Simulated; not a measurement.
# What PBE and HSE06 cost for C213N2

The system is a supercell of composition C213N2. A run at the HSE06 level (215 atoms, 1×1×1 k mesh) finished in 5.5 min, on 8 threads of an Intel Xeon at 2.7 GHz. Every run below took under ten minutes.

Cell: 215 atoms, edges of 10.715 Å, angles of 90°, 5.72 Å³ per atom. Single point with forces and fields on a grid, run with an electronic-structure code. Settings: plane waves to 420 eV with PAW (an earlier set); a 1×1×1 k mesh; no spin polarisation. HSE06 took 5.5 min on 8 threads of an Intel Xeon at 2.7 GHz. Result: gap 2.01 eV, largest force 0.302 eV/Å.

Starting cell: 215 atoms, edges of 10.715 Å, angles of 90°, 5.72 Å³ per atom. Its atoms' positions may differ from those above. Relaxation of the atoms, run with an electronic-structure code. Further output: fields on a grid. Settings: plane waves to 420 eV with PAW (an earlier set); a 1×1×1 k mesh; no spin polarisation. PBE took 2.2 min on 8 threads of an Intel Xeon at 2.7 GHz. Result: gap 1.15 eV.

The HSE06 run was launched with `dft run input.yaml --threads 8 --pin off --max-ram 24576MiB --backend cpu --events-out ev --progress --plain --runs-dir out`.

Each time is the wall time of a single run on a host shared with other jobs, which makes it rough. The times of the program are those of a development build of December 2026. Gaps lie between the cell's highest filled and lowest empty level on the k mesh. The results hold for the settings shown, and need not be converged.
